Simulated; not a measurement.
What PBE and HSE06 cost for Ge10N2H4

The system is a slab of composition Ge10N2H4. A run at the HSE06 level (16 atoms, 6×6×1 k mesh) finished in 6.7 min, on 8 threads of an Intel Xeon Platinum 8259CL (Cascade Lake).

Cell: 16 atoms, edges of 4.074, 4.074 and 32.957 Å, angles of 90°, 90° and 120°. Single points, run with an electronic-structure code. Settings: plane waves to 420 eV with PAW (an earlier set); no spin polarisation. Hardware for each run: 8 threads of an Intel Xeon Platinum 8259CL (Cascade Lake).

Method  k mesh   Gap (eV)  Largest force (eV/Å)  Wall time  Notes
PBE     12×12×1  0.02      0.009                 50 s       also forces
HSE06   6×6×1    0.64      –                     6.7 min    also fields on a grid

No ratio is drawn from the two times, since the runs differ in settings.

Another structure of this composition, at the start: 16 atoms, edges of 3.999, 3.999 and 32.697 Å, angles of 90°, 90° and 120°. Relaxation of the atoms, run with an electronic-structure code. Further output: fields on a grid. Settings: plane waves to 500 eV with PAW; a 9×9×1 k mesh; no spin polarisation. r²SCAN+rVV10 took 16 min on 2 threads of an Intel Xeon 6975P-C (Granite Rapids). Result: gap 0.46 eV.

The HSE06 run was launched with:
    dft run input.yaml --threads 8 --pin off --max-ram 22528MiB --backend cpu --events-out ev --progress --plain --runs-dir out

Times are wall-clock times, each measured once on a host shared with other jobs, which makes it rough. The times of the program are those of a development build of December 2026. Gaps lie between the cell's highest filled and lowest empty level on the k mesh. The results hold for the settings shown, and need not be converged.
